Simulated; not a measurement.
# Timings for Ag5Cu3O4: PBEsol and HSE06

The system is a periodic cell of composition Ag5Cu3O4. A run at the HSE06 level (48 atoms, 1×1×1 k mesh) finished in 15 s, on one NVIDIA GB200 GPU and 8 threads of an Arm Neoverse V2.

Cell: 48 atoms, space group P1, edges of 9.041 Å, angles of 90°, 15.39 Å³ per atom. Single point with forces, populations and analysis of states, computed with an electronic-structure code. Settings: plane waves to 420 eV with PAW; a 1×1×1 k mesh; no spin polarisation. HSE06 took 15 s on one NVIDIA GB200 GPU and 8 threads of an Arm Neoverse V2. Result: gap 1.42 eV, largest force 0.204 eV/Å.

Starting cell: 48 atoms, space group P1, edges of 9.046 Å, angles of 90°, 15.42 Å³ per atom. Relaxation of the atoms and part of the cell, run with an electronic-structure code. Further output: populations. Settings: plane waves to 420 eV with PAW; a 1×1×1 shifted k mesh; no spin polarisation; symmetry off. PBEsol took 10 s on one NVIDIA GB200 GPU and 8 threads of an Arm Neoverse V2. Result: relaxed volume 15.39 Å³/atom, gap 0.67 eV.

The HSE06 run was launched with `dft run in.yaml --threads 8 --pin off --max-ram 118750MiB --runs-dir r --events-out ev --progress --plain --backend cuda --devices 0, --max-vram 170GiB`.

Each time is the wall time of a single run on a shared host, where other jobs can slow it. Other jobs may have used the GPU too. The times of the program are those of a development build of December 2026. Gaps are read on the k mesh, which can miss the band edges. Results belong to these settings; their convergence is not shown here.
